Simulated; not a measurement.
# What PBE and CCSD(T) cost for CH5AlN

CH5AlN has 8 atoms, and is taken here as neutral and with spin multiplicity 2. A run at the CCSD(T)/def2-TZVPP level (174 basis functions) took 89 s, on 2 threads of an Arm Neoverse V1. Every run below took under five minutes.

Neighbour distances include: Al–N 2.03 Å, Al–C 1.96 Å, C–N 1.52 Å, Al–H 1.60 Å. Single points, run with an electronic-structure code. Settings: def2-TZVPP (174 functions); unrestricted. Hardware for each run: 2 threads of an Arm Neoverse V1.

| Method | Energy (hartree) | Correlation energy (hartree) | Wall time | Notes |
| --- | --- | --- | --- | --- |
| PBE-D4 | −338.02771 | – | 2.9 s |  |
| r²SCAN-D4 | −338.20408 | – | 7.5 s |  |
| B3LYP-D4 | −338.32000 | – | 3.8 s |  |
| PBE0-D4 | −338.06111 | – | 4.1 s |  |
| ωB97M-V | −338.21399 | – | 13 s |  |
| CCSD(T) | −337.65014 | −0.50536 | 89 s | 7 frozen orbitals |

No ratio to PBE-D4 is drawn for the higher levels, because of different settings or searches for a lower state.

The CCSD(T) run was launched with `dft run in.yaml --threads 2 --pin off --events-out ev --progress --plain --max-ram 4352MiB`.

Times are wall-clock times, each measured once on a host shared with other jobs, which makes it rough. The program was a development build of December 2026, and later builds may differ in speed. Unless noted, its times include a search for a lower state from other starts. The results hold for the settings shown, and need not be converged.
